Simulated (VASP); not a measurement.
# Ba4Ti4TeO11: results and run times by method

The system is a supercell of composition Ba4Ti4TeO11. A run at the r²SCAN level (20 atoms, 3×3×3 k mesh) needed 16 min in VASP, with 1 MPI rank on an Intel Xeon Platinum 8375C (Ice Lake).

Cell: 20 atoms, edges of 6.939 Å, angles of 109.5°, 12.86 Å³ per atom. Single points with forces and stress, run with VASP 6.6.1. Settings: a 3×3×3 k mesh; no spin polarisation.
- PBE (plane waves to 520 eV with PAW (Ba_sv, O, Te, Ti_sv); also fields on a grid): 14 min with 1 MPI rank on an Intel Xeon Platinum 8259CL (Cascade Lake); gap 0.44 eV, pressure 26.3 GPa, largest force 0.129 eV/Å
- r²SCAN (plane waves to 580 eV with PAW (Ba_sv, O, Te, Ti_sv); also field gradients): 16 min with 1 MPI rank on an Intel Xeon Platinum 8375C (Ice Lake); gap 0.72 eV, pressure 24.4 GPa, largest force 0.185 eV/Å

No cost ratio is given, since the runs differ in hardware and settings. The time of r²SCAN includes a first step with PBE, which took 4.8 min.

Each step of the r²SCAN run was launched with `mpirun -np 1 vasp_std > vasp.out`.

Each time is the wall time of a single run on a host shared with other jobs, which makes it rough. Gaps lie between the cell's highest filled and lowest empty level on the k mesh. The results hold for the settings shown, and need not be converged.
